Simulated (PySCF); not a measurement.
# The cost of calculations on BSiPH5F

BSiPH5F (SMILES FBP[SiH3]) has 9 atoms, and is taken here as neutral and with spin multiplicity 1. A TDDFT calculation at the PBE0/def2-SVPD level (131 basis functions) finished in 15 s in PySCF, on 1 thread of an Arm Neoverse N1. Every run below took under a minute.

Neighbour distances include: Si–P 2.23 Å, B–P 1.86 Å, B–F 1.32 Å, P–H 1.38 Å. TDDFT calculations with polarisability, run with PySCF 2.14.0 (with in-house routines). Settings: density fitting.
- KT2 (pcseg-1, 89 functions; 6 singlets and 2 triplets): 13 s on 1 thread of an Arm Neoverse N1; lowest singlet excitation 4.87 eV, HOMO–LUMO gap 4.35 eV
- revPBE (6-31G*, 74 functions; 3 singlets and 5 triplets): 5.8 s on 1 thread of an AMD EPYC 7B13 (Zen 3); lowest singlet excitation 4.96 eV, HOMO–LUMO gap 4.46 eV
- PBE0 (def2-SVPD, 131 functions; 6 singlets and 2 triplets): 15 s on 1 thread of an Arm Neoverse N1; lowest singlet excitation 5.07 eV, HOMO–LUMO gap 6.20 eV

No ratio to KT2/pcseg-1 is drawn for PBE0/def2-SVPD, since the runs differ in settings.

Times are wall-clock times, each measured once on a shared host, where other jobs can slow it. The results hold for the settings shown, and need not be converged.
